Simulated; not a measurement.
The cost of calculations on CHBCl

CHBCl has 4 atoms, and is taken here as neutral and with spin multiplicity 2. A run at the CCSD(T)/def2-TZVPP level (118 basis functions) took 16 s, on 2 threads of an Intel Xeon Platinum 8488C (Sapphire Rapids). Every run below took under a minute.

Neighbour distances: C–Cl 1.63 Å, B–C 1.33 Å, Cl–H 1.33 Å. Single points, computed with an electronic-structure code. Settings: def2-TZVPP (118 functions); unrestricted. Each one ran with 2 threads of an Intel Xeon Platinum 8488C (Sapphire Rapids).

Method     Energy (hartree)  Correlation energy (hartree)  Wall time  Notes
PBE-D4     −523.23580        –                             2.3 s
r²SCAN-D4  −523.43905        –                             2.6 s
B3LYP-D4   −523.52704        –                             2.4 s
PBE0-D4    −523.27153        –                             1.9 s
ωB97M-V    −523.44799        –                             4.2 s
CCSD(T)    −522.85495        −0.47400                      16 s       7 frozen orbitals

No ratio to PBE-D4 is drawn for the higher levels, because of different settings or searches for a lower state. ⟨S²⟩ of the unrestricted determinant reaches 1.00, against 0.75 for a pure spin state.

The CCSD(T) run was launched with:
    dft run in.yaml --threads 2 --pin off --events-out ev --progress --plain --max-ram 4352MiB

Times are wall-clock times, each measured once on a host shared with other jobs, which makes it rough. The times of the program are those of a development build of December 2026. Unless noted, its times include a search for a lower state from other starts. Results belong to these settings; their convergence is not shown here.
